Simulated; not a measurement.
# How long does PBE0 take for Ge4F8?

Ge4F8 has 12 atoms, and is taken here with a charge of +1 and with spin multiplicity 2. A run at the PBE0-D4/def2-SVP level (240 basis functions) needed 12 s, on 4 threads of an Intel Xeon 6975P-C (Granite Rapids). Every run below took under a minute.

Neighbour distances: Ge–Ge 2.57 to 2.64 Å, Ge–F 1.75 to 2.02 Å. Single points, computed with an electronic-structure code. Settings: def2-SVP (240 functions); unrestricted; no search from other starts. Hardware for each run: 4 threads of an Intel Xeon 6975P-C (Granite Rapids).

| Method | Energy (hartree) | Wall time | Notes |
| --- | --- | --- | --- |
| PBE-D4 | −9103.15775 | 4.6 s | started from an earlier run |
| r²SCAN-D4 | −9104.76882 | 12 s | started from an earlier run |
| PBE0-D4 | −9103.31423 | 12 s |  |

No ratio to PBE-D4 is drawn for r²SCAN-D4 or PBE0-D4, because of different settings or a start from an earlier run.

The PBE0-D4 run was launched with `dft run in.yaml --threads 4 --pin off --events-out ev --progress --plain --max-ram 6963MiB`.

Each time is the wall time of a single run on a shared host, where other jobs can slow it. The times of the program are those of a development build of December 2026. Results belong to these settings; their convergence is not shown here.
